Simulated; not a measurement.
Timings for C2H3FO: PBE, CCSD(T) and more

C2H3FO has 7 atoms, and is taken here with a charge of +1 and with spin multiplicity 2. A run at the CCSD(T)/def2-TZVPP level (166 basis functions) took 2.7 min, on 2 threads of an Arm Neoverse V2. Every run below took under five minutes.

Neighbour distances include: C–F 1.34 Å, C–O 1.33 Å, C–C 1.32 Å, O–H 0.96 Å. Single points, computed with an electronic-structure code. Settings: unrestricted. Each run used 2 threads of an Arm Neoverse V2.

Method     Basis                       Energy (hartree)  Correlation energy (hartree)  Wall time  Notes
PBE-D4     def2-TZVPP (166 functions)  −252.55521        –                             2.3 s
r²SCAN-D4  def2-TZVPP (166 functions)  −252.70343        –                             4.9 s
B3LYP-D4   def2-TZVPP (166 functions)  −252.82726        –                             3.1 s
PBE0-D4    def2-TZVPP (166 functions)  −252.55514        –                             3.1 s
ωB97M-V    def2-TZVPP (166 functions)  −252.74048        –                             11 s
B2PLYP     def2-TZVPP (166 functions)  −252.64871        –                             4.9 s      4 frozen orbitals
MP2        def2-QZVPP (318 functions)  −252.38918        −0.82065                      16 s       4 frozen orbitals
CCSD(T)    def2-TZVPP (166 functions)  −252.36648        −0.80898                      2.7 min    4 frozen orbitals

No ratio to PBE-D4/def2-TZVPP is drawn for the higher levels, because of different settings or searches for a lower state.

The CCSD(T)/def2-TZVPP run was launched with:
    dft run in.yaml --threads 2 --pin off --events-out ev --progress --plain --max-ram 4352MiB

Times are wall-clock times, each measured once on a shared host, where other jobs can slow it. The times of the program are those of a development build of December 2026. Unless noted, its times include a search for a lower state from other starts. Results belong to these settings; their convergence is not shown here.
